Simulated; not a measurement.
# The cost of calculations on C5H6N2O

C5H6N2O (SMILES Nn1ccc(C=O)c1) has 14 atoms, and is taken here as neutral and with spin multiplicity 1. A run at the r²SCAN-D4/def2-SVP level (142 basis functions) needed 10 s, on 2 threads of an Intel Xeon at 2.5 GHz (Skylake/Cascade Lake).

Neighbour distances include: C–O 1.21 Å, N–N 1.39 Å, C–N 1.35 to 1.37 Å, C–C 1.36 to 1.45 Å. Single points, run with an electronic-structure code. Each one ran with 2 threads of an Intel Xeon at 2.5 GHz (Skylake/Cascade Lake).
- r²SCAN-D4 (def2-SVP, 142 functions; no search from other starts): 10 s; energy −378.33210 hartree, HOMO–LUMO gap 3.99 eV
- HF (STO-3G, 46 functions): 1.8 s; energy −371.74416 hartree

No cost ratio is given, since the runs differ in settings.

The r²SCAN-D4/def2-SVP run was launched with `dft run input.yaml --threads 2 --pin off --max-ram 5220MiB --events-out events.jsonl --progress --plain --runs-dir runs`.

Each time is the wall time of a single run on a shared host, where other jobs can slow it. The times of the program are those of a development build of December 2026. Unless noted, its times include a search for a lower state from other starts. The results hold for the settings shown, and need not be converged.
